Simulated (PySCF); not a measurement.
C4H7O2: results and run times by method

C4H7O2 (SMILES CC1CC([O-])O1) has 13 atoms, and is taken here with a charge of −1 and with spin multiplicity 1. A run at the ωB97X-D3(BJ)/ma-def2-TZVP level (252 basis functions) took 11 s in PySCF, on 1 thread of an Arm Neoverse V2.

Neighbour distances: C–O 1.26 to 1.66 Å, C–C 1.52 to 1.56 Å, C–H 1.10 to 1.13 Å. Single points, run with PySCF 2.14.0 (with in-house routines). Settings: density fitting. Each one ran with 1 thread of an Arm Neoverse V2.

Method        Basis                         Energy (hartree)  HOMO–LUMO gap (eV)  Wall time  Notes
LDA           6-31G* (98 functions)         −304.51545        4.49                5.6 s
M06-L         6-31+G* (122 functions)       −307.13416        5.08                8.0 s      continuum solvent, benzonitrile
HSE06         6-31G (68 functions)          −306.63505        6.21                5.0 s
ωB97X-D3(BJ)  ma-def2-TZVP (252 functions)  −307.35887        8.35                11 s       continuum solvent, 1,4-dioxane

No ratio to LDA/6-31G* is drawn for M06-L/6-31+G*, HSE06/6-31G or ωB97X-D3(BJ)/ma-def2-TZVP, since the runs differ in settings. The highest filled level lies above zero in at least one run, where the extra charge is then held only by the finite basis.

Each time is the wall time of a single run on a host shared with other jobs, which makes it rough. Results belong to these settings; their convergence is not shown here.
